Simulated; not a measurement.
# The cost of calculations on CH7SbSn

CH7SbSn (SMILES [CH3][SbH][SnH3]) has 10 atoms, and is taken here as neutral and with spin multiplicity 1. A run at the CCSD(T)/def2-SVP level (101 basis functions) took 11 s, on 2 threads of an Intel Xeon at 2.7 GHz. Every run below took under a minute.

Neighbour distances include: Sn–Sb 2.83 Å, C–Sb 2.21 Å, Sb–H 1.73 Å, Sn–H 1.72 to 1.73 Å. Single points, computed with an electronic-structure code. Settings: core potential. Each one ran with 2 threads of an Intel Xeon at 2.7 GHz.

| Method | Basis | Energy (hartree) | Correlation energy (hartree) | HOMO–LUMO gap (eV) | Dipole (D) | Wall time | Notes |
| --- | --- | --- | --- | --- | --- | --- | --- |
| PBE0 | def2-TZVPD (212 functions) | −496.82747 | – | 5.87 | 0.94 | 9.6 s | also forces |
| MP2 | def2-TZVPP (229 functions) | −495.43005 | −0.87699 | – | – | 6.3 s | 9 frozen orbitals |
| CCSD(T) | def2-SVP (101 functions) | −494.94789 | −0.45877 | – | – | 11 s | 9 frozen orbitals |

No ratio to PBE0/def2-TZVPD is drawn for MP2/def2-TZVPP or CCSD(T)/def2-SVP, since the runs differ in settings.

Another geometry was used too. Neighbour distances include: Sn–Sb 2.78 Å, C–Sb 2.16 Å, Sb–H 1.71 Å, Sn–H 1.68 to 1.69 Å. Single point, computed with an electronic-structure code. Settings: def2-SVP (101 functions); no search from other starts; core potential. r²SCAN-D4 took 2.7 s on 2 threads of an Intel Xeon at 2.7 GHz. Result: energy −496.94580 hartree.

The CCSD(T)/def2-SVP run was launched with `dft run input.yaml --threads 2 --pin off --max-ram 4350MiB --events-out events.jsonl --progress --plain --runs-dir runs`.

Times are wall-clock times, each measured once on a host shared with other jobs, which makes it rough. The program was a development build of December 2026, and later builds may differ in speed. Unless noted, its times include a search for a lower state from other starts. Results belong to these settings; their convergence is not shown here.
